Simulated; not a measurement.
# Timings for NSO: PBE, CCSD(T) and more

NSO has 3 atoms, and is taken here as neutral and with spin multiplicity 2. A run at the CCSD(T)/def2-QZVPP level (184 basis functions) took 4.5 min, on 4 threads of an Arm Neoverse V2.

Neighbour distances: S–O 1.67 Å, N–O 1.33 Å. Single points, run with an electronic-structure code. Settings: unrestricted.

| Method | Basis | Energy (hartree) | Correlation energy (hartree) | Wall time | Hardware | Notes |
| --- | --- | --- | --- | --- | --- | --- |
| BLYP | cc-pVDZ (46 functions) | −527.98932 | – | 6.5 s | 1 thread, AMD EPYC 7B13 (Zen 3) |  |
| PBE | cc-pVDZ (46 functions) | −527.69720 | – | 5.5 s | 1 thread, AMD EPYC 7B13 (Zen 3) |  |
| r²SCAN | cc-pVDZ (46 functions) | −527.90486 | – | 11 s | 1 thread, AMD EPYC 7B13 (Zen 3) |  |
| HF | cc-pVDZ (46 functions) | −526.71097 | – | 2.7 s | 1 thread, AMD EPYC 7B13 (Zen 3) |  |
| B3LYP | cc-pVDZ (46 functions) | −528.00613 | – | 4.5 s | 1 thread, AMD EPYC 7B13 (Zen 3) |  |
| PBE0 | cc-pVDZ (46 functions) | −527.71167 | – | 4.7 s | 1 thread, AMD EPYC 7B13 (Zen 3) |  |
| ωB97M-V | cc-pVDZ (46 functions) | −527.93241 | – | 17 s | 1 thread, AMD EPYC 7B13 (Zen 3) |  |
| B2PLYP | cc-pVDZ (46 functions) | −527.73804 | – | 7.0 s | 1 thread, AMD EPYC 7B13 (Zen 3) | 7 frozen orbitals |
| RPA@PBE | cc-pVDZ (46 functions) | −527.33829 | −0.72074 | 7.0 s | 1 thread, AMD EPYC 7B13 (Zen 3) | 7 frozen orbitals |
| CCSD(T) | cc-pVDZ (46 functions) | −527.15415 | −0.44318 | 15 s | 1 thread, AMD EPYC 7B13 (Zen 3) | 7 frozen orbitals |
| CCSD(T) | def2-TZVPP (104 functions) | −527.33842 | −0.56936 | 14 s | 1 × NVIDIA H100 + 2 threads, AMD EPYC 7R13 (Zen 3) | 7 frozen orbitals |
| CCSD(T) | def2-QZVPP (184 functions) | −527.39696 | −0.61085 | 4.5 min | 4 threads, Arm Neoverse V2 | 7 frozen orbitals |
| CCSDT(Q) | cc-pVDZ (46 functions) | −527.16205 | −0.45108 | 98 s | 1 thread, AMD EPYC 7B13 (Zen 3) | 7 frozen orbitals |

No ratio to PBE/cc-pVDZ is drawn for the higher levels, because of different hardware or settings or searches for a lower state. ⟨S²⟩ of the unrestricted determinant reaches 1.76, against 0.75 for a pure spin state. CCSDT(Q)/cc-pVDZ lies 7.90 millihartree below CCSD(T)/cc-pVDZ. The T1 diagnostic reaches 0.066, so coupled cluster is less dependable here than usual.

The CCSD(T)/def2-QZVPP run was launched with `dft run in.yaml --threads 4 --pin off --events-out ev --progress --plain --max-ram 9574MiB`.

Times are wall-clock times, each measured once on a shared host, where other jobs can slow it. Other jobs may have used the GPU too. The program was a development build of December 2026, and later builds may differ in speed. Unless noted, its times include a search for a lower state from other starts. The results hold for the settings shown, and need not be converged.
